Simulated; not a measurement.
# What CAM-B3LYP and PBE0 cost for C2H5AlF2O

C2H5AlF2O has 11 atoms, and is taken here with a charge of +1 and with spin multiplicity 2. A run at the PBE0/def2-SVPD level (173 basis functions) finished in 30 s, on 2 threads of an Intel Xeon Platinum 8259CL (Cascade Lake).

Neighbour distances include: Al–F 1.65 Å, Al–O 1.67 Å, C–O 1.40 Å, C–C 1.51 Å. Single point, computed with an electronic-structure code. Settings: def2-SVPD (173 functions); unrestricted. PBE0 took 30 s on 2 threads of an Intel Xeon Platinum 8259CL (Cascade Lake). Result: energy −595.55556 hartree.

Another geometry was used too. Neighbour distances include: Al–F 1.63 to 1.64 Å, Al–O 1.66 Å, C–O 1.41 Å, C–C 1.51 Å. Single point, computed with an electronic-structure code. Settings: cc-pVTZ (254 functions); unrestricted; density fitting. CAM-B3LYP took 13 s on 4 threads of an Arm Neoverse V2. Result: energy −596.39843 hartree.

The PBE0/def2-SVPD run was launched with `dft run input.yaml --threads 2 --pin off --max-ram 5220MiB --events-out events.jsonl --progress --plain --runs-dir runs`.

Times are wall-clock times, each measured once on a host shared with other jobs, which makes it rough. The program was a development build of December 2026, and later builds may differ in speed. Unless noted, its times include a search for a lower state from other starts. The results hold for the settings shown, and need not be converged.
